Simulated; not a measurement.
# How long does CCSD(T) take for Pt3N?

Pt3N has 4 atoms, and is taken here with a charge of +1 and with spin multiplicity 1. A run at the CCSD(T)/def2-TZVP level (151 basis functions) took 83 s, on 4 threads of an Arm Neoverse V1, building on an earlier run.

Neighbour distances: Pt–Pt 2.66 to 2.67 Å, Pt–N 1.92 Å. Single points, computed with an electronic-structure code. Settings: def2-TZVP (151 functions); no search from other starts; core potential; started from an earlier run. Each one ran with 4 threads of an Arm Neoverse V1.

| Method | Energy (hartree) | Correlation energy (hartree) | HOMO–LUMO gap (eV) | Wall time | Notes |
| --- | --- | --- | --- | --- | --- |
| PBE-D4 | −412.61171 | – | 0.85 | 2.5 s | also forces |
| revPBE-D4 | −412.78934 | – | 0.87 | 1.9 s |  |
| r²SCAN-D4 | −412.63513 | – | 1.01 | 4.4 s |  |
| PBE0-D4 | −412.40302 | – | 2.77 | 2.8 s |  |
| ωB97M-V | −412.17395 | – | 6.88 | 11 s |  |
| CCSD(T) | −410.87421 | −1.51557 | – | 83 s | 1 frozen orbital |

No ratio to PBE-D4 is drawn for the higher levels, since the runs differ in settings. The T1 diagnostic reaches 0.047, so coupled cluster is less dependable here than usual.

The CCSD(T) run was launched with `dft run in.yaml --threads 4 --pin off --events-out ev --progress --plain --max-ram 3916MiB`.

Each time is the wall time of a single run on a shared host, where other jobs can slow it. The program was a development build of December 2026, and later builds may differ in speed. The results hold for the settings shown, and need not be converged.
